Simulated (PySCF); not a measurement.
# NdF4 at 4 levels of theory: results, times and hardware

NdF4 has 5 atoms, and is taken here with a charge of −1 and with spin multiplicity 1. A run at the TPSSh level (89 basis functions) needed 4.6 s in PySCF, on 2 threads of an Arm Neoverse V1, building on an earlier run. Every run below took under ten seconds.

Neighbour distances: Nd–F 2.14 Å. Single points with forces, run with PySCF 2.14.0. Settings: Nd lcecp-1-SVP with ECP49, F def2-SVP (89 functions); density fitting; 3 f electrons in the core, outside the multiplicity; started from an earlier run. Each one ran with 2 threads of an Arm Neoverse V1.

| Method | Energy (hartree) | HOMO–LUMO gap (eV) | Wall time |
| --- | --- | --- | --- |
| BLYP | −433.33265 | 5.73 | 3.6 s |
| PBE | −433.03021 | 5.87 | 3.6 s |
| M06-L | −433.33460 | 6.97 | 5.0 s |
| TPSSh | −433.36435 | 7.12 | 4.6 s |

No ratio to PBE is drawn for M06-L or TPSSh, because of a start from an earlier run.

The TPSSh run was launched with `OMP_NUM_THREADS=2 python run.py`.

Times are wall-clock times, each measured once on a host shared with other jobs, which makes it rough. Results belong to these settings; their convergence is not shown here.
